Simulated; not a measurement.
# C3H9NSi3: results and run times by method

C3H9NSi3 (SMILES N#C[SiH]1CC[SiH2][SiH2]1) has 16 atoms, and is taken here as neutral and with spin multiplicity 1. A run at the CCSD(T)/def2-SVP level (155 basis functions) took 24 s, on 4 threads of an Arm Neoverse V2. Every run below took under a minute.

Neighbour distances include: Si–Si 2.37 Å, Si–C 1.87 to 1.92 Å, C–N 1.16 Å, C–C 1.55 Å. Single points, computed with an electronic-structure code. Hardware for each run: 4 threads of an Arm Neoverse V2.

| Method | Basis | Energy (hartree) | Correlation energy (hartree) | Wall time | Notes |
| --- | --- | --- | --- | --- | --- |
| MP2 | def2-TZVPP (376 functions) | −1041.23768 | −1.04160 | 11 s | 19 frozen orbitals |
| CCSD(T) | def2-SVP (155 functions) | −1040.65629 | −0.96096 | 24 s | 19 frozen orbitals |

No cost ratio is given, since the runs differ in settings.

Another geometry was used too. Neighbour distances include: Si–Si 2.33 Å, Si–C 1.87 to 1.92 Å, C–N 1.15 Å, C–C 1.53 Å. Single point, run with an electronic-structure code. Settings: def2-SVP (155 functions); no search from other starts. r²SCAN-D4 took 2.3 s on 4 threads of an Arm Neoverse V2. Result: energy −1042.37889 hartree.

The CCSD(T)/def2-SVP run was launched with `dft run input.yaml --threads 4 --pin off --max-ram 7830MiB --events-out events.jsonl --progress --plain --runs-dir runs`.

Times are wall-clock times, each measured once on a shared host, where other jobs can slow it. The program was a development build of December 2026, and later builds may differ in speed. Unless noted, its times include a search for a lower state from other starts. Results belong to these settings; their convergence is not shown here.
